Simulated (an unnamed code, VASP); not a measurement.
What r²SCAN cost for Ti2Fe

The system is a crystal of composition Ti2Fe. A relaxation of cell and atoms at the r²SCAN level (6 atoms, 8×8×8 k mesh) took 4.3 min in the unnamed code, on 1 thread of an Intel Xeon Platinum 8259CL (Cascade Lake).

Starting cell: 6 atoms, space group Fd-3m, edges of 5.087 Å, angles of 60°, 15.52 Å³ per atom. Relaxation of cell and atoms, computed with the unnamed code. Further output: populations. Settings: plane waves to 500 eV with PAW; an 8×8×8 k mesh; spin-polarised. r²SCAN took 4.3 min on 1 thread of an Intel Xeon Platinum 8259CL (Cascade Lake). Result: relaxed volume 15.94 Å³/atom, no gap, net moment 1.19 μB.

Another cell: 6 atoms, space group Fd-3m, edges of 5.000 Å, angles of 60°, 14.73 Å³ per atom. Single point with populations, computed with VASP 6.6.1. Settings: plane waves to 600 eV with PAW (Fe, Ti_sv); a 10×10×10 k mesh; spin-polarised; PBEsol. Result: no gap, pressure −0.1 GPa, net moment 1.83 μB.

The r²SCAN run was launched with:
    dft run input.yaml --threads 1 --pin off --max-ram 2560MiB --backend cpu --events-out ev --progress --plain --runs-dir out

Times are wall-clock times, each measured once on a shared host, where other jobs can slow it. The times of the unnamed code are those of a development build of December 2026. With spin, its times can include a search for a lower state. Some runs may not have reached the lowest state. The results hold for the settings shown, and need not be converged.
